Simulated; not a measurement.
# Li3Al: results and run times by method

The system is a crystal of composition Li3Al. A relaxation of cell and atoms at the r²SCAN level (4 atoms, 16×16×16 k mesh) took 2.3 min, on 1 thread of a virtual AMD Turin (Zen 5). Every run below took under five minutes.

Starting cell: 4 atoms, space group I4/mmm, edges of 5.167 Å, angles of 135.6°, 135.6° and 64.6°, 16.63 Å³ per atom. Relaxations of cell and atoms, run with an electronic-structure code. Settings: a 16×16×16 k mesh; no spin polarisation.

| Method | Basis | Relaxed volume (Å³/atom) | Gap (eV) | Wall time | Hardware |
| --- | --- | --- | --- | --- | --- |
| PBE | PAW, 420 eV | 16.89 | none | 83 s | 1 thread, Arm Neoverse V1 |
| r²SCAN | PAW, 500 eV | 17.09 | none | 2.3 min | 1 thread, virtual AMD Turin (Zen 5) |

No cost ratio is given, since the runs differ in hardware and settings.

The r²SCAN run was launched with `dft run input.yaml --threads 1 --pin off --max-ram 3072MiB --backend cpu --events-out ev --progress --plain --runs-dir out`.

Times are wall-clock times, each measured once on a shared host, where other jobs can slow it. The program was a development build of December 2026, and later builds may differ in speed. Results belong to these settings; their convergence is not shown here.
